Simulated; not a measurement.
What MP2 and CCSD(T) cost for C3H8BNO

C3H8BNO (SMILES [NH2+]=C1[BH2-]OCC1) has 14 atoms, and is taken here as neutral and with spin multiplicity 1. A run at the CCSD(T)/def2-SVP level (124 basis functions) finished in 12 s, on 2 threads of an Intel Xeon 6975P-C (Granite Rapids).

Neighbour distances include: C–O 1.39 Å, C–N 1.31 Å, B–O 1.47 Å, C–C 1.49 to 1.55 Å. Single points, run with an electronic-structure code. Each run used 2 threads of an Intel Xeon 6975P-C (Granite Rapids).

Method   Basis                       Energy (hartree)  Correlation energy (hartree)  Wall time  Notes
MP2      def2-TZVPP (298 functions)  −273.40049        −1.05035                      8.7 s      6 frozen orbitals
CCSD(T)  def2-SVP (124 functions)    −272.97697        −0.93739                      12 s       6 frozen orbitals

No cost ratio is given, since the runs differ in settings.

The CCSD(T)/def2-SVP run was launched with:
    dft run input.yaml --threads 2 --pin off --max-ram 5220MiB --events-out events.jsonl --progress --plain --runs-dir runs

Times are wall-clock times, each measured once on a host shared with other jobs, which makes it rough. The program was a development build of December 2026, and later builds may differ in speed. Unless noted, its times include a search for a lower state from other starts. Results belong to these settings; their convergence is not shown here.
